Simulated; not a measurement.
# Timings for MoHg2O4: PBE, HSE06 and more

The system is a crystal of composition MoHg2O4. A run at the HSE06 level (14 atoms, 2×2×4 k mesh) finished in 77 s, on one NVIDIA H100 GPU and 2 threads of an AMD EPYC 7R13 (Zen 3). Every run below took under five minutes.

Cell: 14 atoms, space group C2/c, edges of 7.230, 7.230 and 4.886 Å, angles of 104.4°, 104.4° and 106.1°, 15.95 Å³ per atom. Single points with forces, stress and bands on a path, run with an electronic-structure code. Settings: no spin polarisation. Each one ran with one NVIDIA H100 GPU and 2 threads of an AMD EPYC 7R13 (Zen 3).

| Method | Basis | k mesh | Gap (eV) | Pressure (GPa) | Largest force (eV/Å) | Wall time | Notes |
| --- | --- | --- | --- | --- | --- | --- | --- |
| PBE | PAW, 420 eV | 4×4×6 | 1.75 | 5.5 | 0.347 | 7.7 s |  |
| r²SCAN | PAW, 500 eV | 4×4×6 | 2.01 | 1.4 | 0.054 | 6.8 s | also fields on a grid |
| HSE06 | PAW, 420 eV | 2×2×4 | 2.70 | 0.0 | 0.877 | 77 s | also fields on a grid |
| PBE0 | PAW, 420 eV | 2×2×4 | 3.39 | −0.1 | 0.890 | 98 s |  |

No ratio to PBE is drawn for r²SCAN, HSE06 or PBE0, since the runs differ in settings.

Starting cell: 14 atoms, space group C2/c, edges of 7.364, 7.364 and 4.950 Å, angles of 104.8°, 104.8° and 106.6°, 16.62 Å³ per atom. Relaxation of cell and atoms, run with an electronic-structure code. Settings: plane waves to 500 eV with PAW; a 4×4×6 k mesh; no spin polarisation. r²SCAN+rVV10 took 39 s on one NVIDIA H100 GPU and 2 threads of an AMD EPYC 7R13 (Zen 3). Result: relaxed volume 15.95 Å³/atom, gap 1.99 eV.

Times are wall-clock times, each measured once on a host shared with other jobs, which makes it rough. Other jobs may have used the GPU too. The times of the program are those of a development build of December 2026. Gaps are read on the k mesh, which can miss the band edges. Results belong to these settings; their convergence is not shown here.
